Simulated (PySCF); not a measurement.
C5H8S at 2 levels of theory: results, times and hardware

C5H8S (SMILES S=C1CCCC1) has 14 atoms, and is taken here as neutral and with spin multiplicity 1. An NMR calculation at the HSE06/pcSseg-1 level (149 basis functions) took 25 s in PySCF, on 1 thread of an Arm Neoverse V2. Every run below took under a minute.

Neighbour distances: C–S 1.62 Å, C–C 1.50 to 1.53 Å, C–H 1.09 Å. NMR calculations, computed with PySCF 2.14.0 (with in-house routines). Settings: pcSseg-1 (149 functions); density fitting. Hardware for each run: 1 thread of an Arm Neoverse V2.

Method  Mean C shielding (ppm)  Mean H shielding (ppm)  HOMO–LUMO gap (eV)  Wall time  Notes
HSE06   94.0                    29.15                   3.49                25 s
PBE0    94.9                    29.15                   4.27                19 s       also field gradients, a triplet excitation and fields on a grid

No ratio is drawn from the two times, since the runs differ in settings.

Each time is the wall time of a single run on a shared host, where other jobs can slow it. Results belong to these settings; their convergence is not shown here.
